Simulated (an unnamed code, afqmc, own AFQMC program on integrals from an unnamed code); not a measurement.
# AFQMC/CISD for N2H4

N2H4 has 6 atoms, and is taken here as neutral and with spin multiplicity 3, which need not be its ground state. A run at the AFQMC/CISD/cc-pVTZ level (116 basis functions) finished in afqmc, on one NVIDIA H100 GPU and 2 threads of an AMD EPYC 7R13 (Zen 3), building on an earlier run.

Neighbour distances: N–H 1.01 to 1.23 Å. The geometry need not be a minimum. Single points, run with the unnamed code.

| Method | Basis | Energy (hartree) | Correlation energy (hartree) | Wall time | Hardware | Notes |
| --- | --- | --- | --- | --- | --- | --- |
| LDA | cc-pVDZ (48 functions) | −110.79711 | – | 0.33 s | 1 thread, Intel Xeon 6975P-C (Granite Rapids) | unrestricted |
| PBE | cc-pVDZ (48 functions) | −111.61058 | – | 0.57 s | 1 thread, Intel Xeon 6975P-C (Granite Rapids) | unrestricted |
| r²SCAN | cc-pVDZ (48 functions) | −111.69119 | – | 1.1 s | 1 thread, Intel Xeon 6975P-C (Granite Rapids) | unrestricted |
| HF | cc-pVDZ (48 functions) | −111.09322 | – | 0.21 s | 1 thread, Intel Xeon 6975P-C (Granite Rapids) | unrestricted |
| B3LYP | cc-pVDZ (48 functions) | −111.74971 | – | 0.66 s | 1 thread, Intel Xeon 6975P-C (Granite Rapids) | unrestricted |
| PBE0 | cc-pVDZ (48 functions) | −111.61763 | – | 0.78 s | 1 thread, Intel Xeon 6975P-C (Granite Rapids) | unrestricted |
| ωB97M-V | cc-pVDZ (48 functions) | −111.68267 | – | 2.6 s | 1 thread, Intel Xeon 6975P-C (Granite Rapids) | unrestricted |
| B2PLYP | cc-pVDZ (48 functions) | −111.62737 | – | 0.93 s | 1 thread, Intel Xeon 6975P-C (Granite Rapids) | 2 frozen orbitals; unrestricted |
| MP2 | cc-pVDZ (48 functions) | −111.40303 | −0.30981 | 0.24 s | 1 thread, Intel Xeon 6975P-C (Granite Rapids) | 2 frozen orbitals; unrestricted |
| RPA@PBE | cc-pVDZ (48 functions) | −111.61501 | −0.55069 | 0.84 s | 1 thread, Intel Xeon 6975P-C (Granite Rapids) | 2 frozen orbitals; unrestricted |
| MRCISD+Q(4,4) | cc-pVDZ (48 functions) | −111.44352 | – | 0.84 s | 1 thread, Intel Xeon 6975P-C (Granite Rapids) | frozen core; restricted open-shell |
| CCSD(T) | cc-pVDZ (48 functions) | −111.44751 | −0.35429 | 1.6 s | 1 thread, Intel Xeon 6975P-C (Granite Rapids) | 2 frozen orbitals; unrestricted |
| CCSD(T) | def2-QZVPP (234 functions) | −111.60609 | −0.46640 | 8.0 s | 1 × NVIDIA H100 + 1 thread, AMD EPYC 7R13 (Zen 3) | 2 frozen orbitals; unrestricted |
| CCSDT(Q) | cc-pVDZ (48 functions) | −111.44910 | −0.35587 | 83 s | 1 thread, Intel Xeon 6975P-C (Granite Rapids) | 2 frozen orbitals; unrestricted |

No ratio to PBE/cc-pVDZ is drawn for the higher levels, because of different hardware or settings or searches for a lower state. CCSDT(Q)/cc-pVDZ lies 1.59 millihartree below CCSD(T)/cc-pVDZ.

The geometry is the same as above. Single point, run with afqmc (an in-house AFQMC program). Settings: cc-pVTZ (116 functions); unrestricted; 14 correlated electrons; integrals made beforehand; AFQMC/CISD (phaseless, with the CISD trial state; statistical error 0.23 millihartree) on one NVIDIA H100 GPU and 2 threads of an AMD EPYC 7R13 (Zen 3). Result: energy −111.57072 hartree.

The AFQMC/CISD/cc-pVTZ run was launched with `afqmc ham --method phaseless --trial cisd --walkers 600 --populations 10 --least-time 60 --time-step 0.005 --steps-per-block 50 --equilibration-blocks 28 --max-blocks 4000 --target-error 0.00022 --factor-cut 1e-05 --start spin_pure --seed 6724 --release-times 0.24,0.51,0.99,1.62,2.4 --release-step 0.03 --release-every 3 --taylor-order 6`.

Each time is the wall time of a single run on a shared host, where other jobs can slow it. Other jobs may have used the GPU too. The unnamed code was a development build of December 2026, and later builds may differ in speed. Unless noted, its times include a search for a lower state from other starts. Results belong to these settings; their convergence is not shown here.
